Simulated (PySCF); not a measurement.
The cost of calculations on C7H9ClO

C7H9ClO (SMILES OCC1=CCC(Cl)C=C1) has 18 atoms, and is taken here as neutral and with spin multiplicity 1. An NMR calculation at the PBE0/pcSseg-1 level (205 basis functions) took 28 s in PySCF, on 1 thread of an AMD EPYC 7B13 (Zen 3). Every run below took under a minute.

Neighbour distances include: C–Cl 1.82 Å, C–O 1.40 Å, C–C 1.33 to 1.52 Å, O–H 0.96 Å. NMR calculations, run with PySCF 2.14.0 (with in-house routines). Settings: pcSseg-1 (205 functions); density fitting. Each run used 1 thread of an AMD EPYC 7B13 (Zen 3).

Method  Mean C shielding (ppm)  Mean H shielding (ppm)  HOMO–LUMO gap (eV)  Wall time  Notes
PW91    79.9                    27.09                   3.46                24 s       continuum solvent, dimethylsulfoxide
PBE0    86.4                    27.46                   5.37                28 s

No ratio is drawn from the two times, since the runs differ in settings.

Times are wall-clock times, each measured once on a host shared with other jobs, which makes it rough. The results hold for the settings shown, and need not be converged.
